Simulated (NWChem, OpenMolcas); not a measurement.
# AlNH4O2 at 9 levels of theory: results, times and hardware

AlNH4O2 (SMILES [NH2][Al]([OH])[OH]) has 8 atoms, and is taken here as neutral and with spin multiplicity 3, which need not be its ground state.

Neighbour distances: Al–O 1.69 Å, Al–N 1.76 Å, O–H 0.95 to 0.96 Å, N–H 1.01 Å. Single points, computed with OpenMolcas 26.06. Settings: 6-311+G** (120 functions); unrestricted. Each one ran with 1 thread of an Intel Xeon Platinum 8259CL (Cascade Lake).

| Method | Energy (hartree) | Dipole (D) | Wall time |
| --- | --- | --- | --- |
| PBE | −449.71435 | 2.05 | 2.7 min |
| SVWN5 | −447.49732 | 1.83 | 2.4 min |
| TPSS | −450.11046 | 2.37 | 6.1 min |
| r²SCAN | −449.94319 | 1.98 | 3.7 min |
| HF | −448.47846 | 1.33 | 36 s |
| B3LYP | −450.09832 | 2.17 | 2.0 min |
| M06-2X | −449.96313 | 2.42 | 2.5 min |
| PBE0 | −449.72719 | 2.38 | 1.9 min |

On like hardware and at like settings, r²SCAN took about 1.4 times as long as PBE, and PBE0 about 0.71 times. A ratio under one can come from fewer iterations or a quieter host.

The geometry is the same as above. Single points, run with NWChem 7.3.0. Settings: 6-311+G** (120 functions); unrestricted. Each one ran with 1 thread of an AMD EPYC 9R45 (Zen 5).

| Method | Energy (hartree) | Correlation energy (hartree) | Dipole (D) | Notes |
| --- | --- | --- | --- | --- |
| SVWN5 | −447.49732 | – | 1.84 |  |
| HF | −448.47846 | – | 1.33 |  |
| PBE0 | −449.72719 | – | 2.38 |  |
| MP2 | −449.10562 | −0.62716 | – | 8 frozen orbitals |

The MP2 run was launched with `python run.py`.

Each time is the wall time of a single run on a shared host, where other jobs can slow it. The results hold for the settings shown, and need not be converged.
